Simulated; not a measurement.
# How long does PBE0 take for Si2HBrCl?

Si2HBrCl (SMILES Cl[SiH]=[Si+]Br) has 5 atoms, and is taken here with a charge of +1 and with spin multiplicity 1. A run at the PBE0/def2-TZVPD level (198 basis functions) took 3.3 s, on 2 threads of an Intel Xeon 6975P-C (Granite Rapids).

Neighbour distances: Si–Br 2.23 Å, Si–Cl 1.99 Å, Si–Si 2.34 Å, Si–H 1.48 Å. Single points, run with an electronic-structure code. Hardware for each run: 2 threads of an Intel Xeon Platinum 8375C (Ice Lake).

| Method | Basis | Energy (hartree) | HOMO–LUMO gap (eV) | Wall time | Notes |
| --- | --- | --- | --- | --- | --- |
| r²SCAN-D4 | def2-SVP (91 functions) | −3612.93432 | 1.35 | 1.2 s | no search from other starts |
| HF | STO-3G (46 functions) | −3570.87029 | – | 0.30 s |  |

No ratio is drawn from the two times, since the runs differ in settings.

Another geometry was used too. Neighbour distances: Si–Br 2.32 Å, Si–Cl 2.08 Å, Si–Si 2.34 Å, Si–H 1.49 Å. Single point, computed with an electronic-structure code. Settings: def2-TZVPD (198 functions). PBE0 took 3.3 s on 2 threads of an Intel Xeon 6975P-C (Granite Rapids). Result: energy −3613.00845 hartree.

The PBE0/def2-TZVPD run was launched with `dft run input.yaml --threads 2 --pin off --max-ram 4350MiB --events-out events.jsonl --progress --plain --runs-dir runs`.

Times are wall-clock times, each measured once on a shared host, where other jobs can slow it. The times of the program are those of a development build of December 2026. Unless noted, its times include a search for a lower state from other starts. The results hold for the settings shown, and need not be converged.
